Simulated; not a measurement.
# How long does CCSD(T) take for SiH2TeCl?

SiH2TeCl has 5 atoms, and is taken here with a charge of +1 and with spin multiplicity 1. A run at the CCSD(T)/def2-TZVPP level (162 basis functions) needed 43 s, on 2 threads of an Arm Neoverse V1.

Neighbour distances: Si–Cl 1.96 Å, Te–H 1.66 Å. No bond of normal length joins SiCl and H2Te, which come within 3.60 Å. Single points, computed with an electronic-structure code. Settings: def2-TZVPP (162 functions); core potential. Each run used 2 threads of an Arm Neoverse V1.

| Method | Energy (hartree) | Correlation energy (hartree) | HOMO–LUMO gap (eV) | Wall time | Notes |
| --- | --- | --- | --- | --- | --- |
| PBE-D4 | −1018.30255 | – | – | 3.1 s |  |
| r²SCAN-D4 | −1018.67990 | – | – | 5.0 s |  |
| B3LYP-D4 | −1018.77195 | – | – | 3.0 s |  |
| PBE0-D4 | −1018.37180 | – | 1.57 | 3.1 s |  |
| ωB97M-V | −1018.56330 | – | – | 7.5 s |  |
| CCSD(T) | −1017.11711 | −0.78005 | – | 43 s | 14 frozen orbitals |

On like hardware and at like settings, r²SCAN-D4 took about 1.6 times as long as PBE-D4, ωB97M-V about 2.4 times and CCSD(T) about 14 times.

The CCSD(T) run was launched with `dft run in.yaml --threads 2 --pin off --events-out ev --progress --plain --max-ram 4352MiB`.

Times are wall-clock times, each measured once on a host shared with other jobs, which makes it rough. The program was a development build of December 2026, and later builds may differ in speed. Unless noted, its times include a search for a lower state from other starts. Results belong to these settings; their convergence is not shown here.
